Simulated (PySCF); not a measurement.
The cost of calculations on C7H9O2

C7H9O2 (SMILES C#CCC(CC)C(=O)[O-]) has 18 atoms, and is taken here with a charge of −1 and with spin multiplicity 1. An NMR calculation at the PBE0/pcSseg-1 level (198 basis functions) finished in 63 s in PySCF, on 1 thread of an Intel Xeon at 2.5 GHz. Every run below took under five minutes.

Neighbour distances: C–O 1.24 Å, C–C 1.20 to 1.61 Å, C–H 1.05 to 1.10 Å. NMR calculation, run with PySCF 2.14.0 (with in-house routines). Settings: pcSseg-1 (198 functions); density fitting. PBE0 took 63 s on 1 thread of an Intel Xeon at 2.5 GHz. Result: mean C shielding 117.6 ppm, mean H shielding 30.12 ppm, HOMO–LUMO gap 6.10 eV.

Neighbour distances: C–O 1.24 Å, C–C 1.20 to 1.61 Å, C–H 1.05 to 1.10 Å. TDDFT calculation with polarisability, run with PySCF 2.14.0 (with in-house routines). Settings: def2-SVPD (258 functions); density fitting; continuum solvent, chloroform. revPBE (3 singlets and 5 triplets) took 48 s on 1 thread of an Arm Neoverse V1. Result: lowest singlet excitation 4.71 eV, HOMO–LUMO gap 4.70 eV.

Times are wall-clock times, each measured once on a host shared with other jobs, which makes it rough. The results hold for the settings shown, and need not be converged.
